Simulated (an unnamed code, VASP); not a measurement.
# How long does HSE06 take for Al16CN14?

The system is a supercell of composition Al16CN14. A run at the HSE06 level (31 atoms, 1×1×1 shifted k mesh) needed 9.7 s in the unnamed code, on 8 threads of an Arm Neoverse V2, building on an earlier run.

Cell: 31 atoms, edges of 6.260, 6.260 and 10.035 Å, angles of 90°, 90° and 120°, 10.98 Å³ per atom. Single points with forces, run with the unnamed code. Settings: a 1×1×1 shifted k mesh; no spin polarisation. Each run used 8 threads of an Arm Neoverse V2.
- PBE (plane waves to 550 eV with PAW (an earlier set)): 1.9 s; gap 2.77 eV, largest force 0.023 eV/Å
- r²SCAN (plane waves to 500 eV with PAW (an earlier set)): 2.8 s; gap 3.17 eV, largest force 0.214 eV/Å
- HSE06 (plane waves to 420 eV with PAW (an earlier set); started from an earlier run; also populations and analysis of states): 9.7 s; gap 3.78 eV, largest force 0.261 eV/Å

No ratio to PBE is drawn for r²SCAN or HSE06, since the runs differ in settings. At one k point in this cell, the results of HSE06 may be off.

The cell is the same as above. Single points with forces and stress, computed with VASP 6.6.1. Settings: a 1×1×1 shifted k mesh; no spin polarisation; symmetry off.
- PBE (plane waves to 520 eV with PAW (Al, C, N); also fields on a grid): gap 2.77 eV, pressure 1.2 GPa, largest force 0.030 eV/Å
- r²SCAN (plane waves to 580 eV with PAW (Al, C, N)): gap 3.17 eV, pressure −3.1 GPa, largest force 0.227 eV/Å
- HSE06 (plane waves to 520 eV with PAW (Al, C, N); PRECFOCK = Fast): gap 3.85 eV, pressure −4.0 GPa, largest force 0.263 eV/Å

No ratio to PBE is drawn for r²SCAN or HSE06, since the runs differ in hardware or settings. The gap is 1.08 eV wider with HSE06 than with PBE.

The HSE06 (unnamed code) run was launched with `dft run input.yaml --threads 8 --pin off --max-ram 19783MiB --backend cpu --events-out ev --progress --plain --runs-dir out`.

Times are wall-clock times, each measured once on a host shared with other jobs, which makes it rough. The times of the unnamed code are those of a development build of December 2026. Gaps lie between the cell's highest filled and lowest empty level on the k mesh. The 1×1×1 mesh is coarse, and a denser one would cost more. Results belong to these settings; their convergence is not shown here.
